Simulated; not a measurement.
# C34H30Si2: results and run times by method

C34H30Si2 (SMILES C[Si](C)(C)C#CC#Cc1ccc(C#Cc2ccc(C#Cc3ccc(C#C[Si](C)(C)C)cc3)cc2)cc1) has 66 atoms, and is taken here as neutral and with spin multiplicity 1. A run at the PBE0-D4/def2-SVP level (662 basis functions) needed 16 s, on one NVIDIA H100 GPU and 2 threads of an AMD EPYC 7R13 (Zen 3), building on an earlier run. Every run below took under a minute.

Neighbour distances: Si–C 1.85 to 1.89 Å, C–C 1.23 to 1.43 Å, C–H 1.10 to 1.11 Å. Single points, computed with an electronic-structure code. Settings: def2-SVP (662 functions); no search from other starts; density fitting; started from an earlier run. Each run used one NVIDIA H100 GPU and 2 threads of an AMD EPYC 7R13 (Zen 3).
- PBE-D4 (also forces): 14 s; energy −1889.45965 hartree, HOMO–LUMO gap 2.70 eV, dipole 0.40 D
- r²SCAN-D4 (also forces): 19 s; energy −1890.56353 hartree, HOMO–LUMO gap 2.92 eV, dipole 0.44 D
- PBE0-D4: 16 s; energy −1889.63074 hartree, HOMO–LUMO gap 4.25 eV

No ratio to PBE-D4 is drawn for r²SCAN-D4 or PBE0-D4, because of different settings or a start from an earlier run.

The PBE0-D4 run was launched with `dft run in.yaml --threads 2 --pin off --events-out ev --progress --plain --max-ram 32768MiB --backend cuda --devices 0, --max-vram 18GiB`.

Times are wall-clock times, each measured once on a shared host, where other jobs can slow it. Other jobs may have used the GPU too. The times of the program are those of a development build of December 2026. Results belong to these settings; their convergence is not shown here.
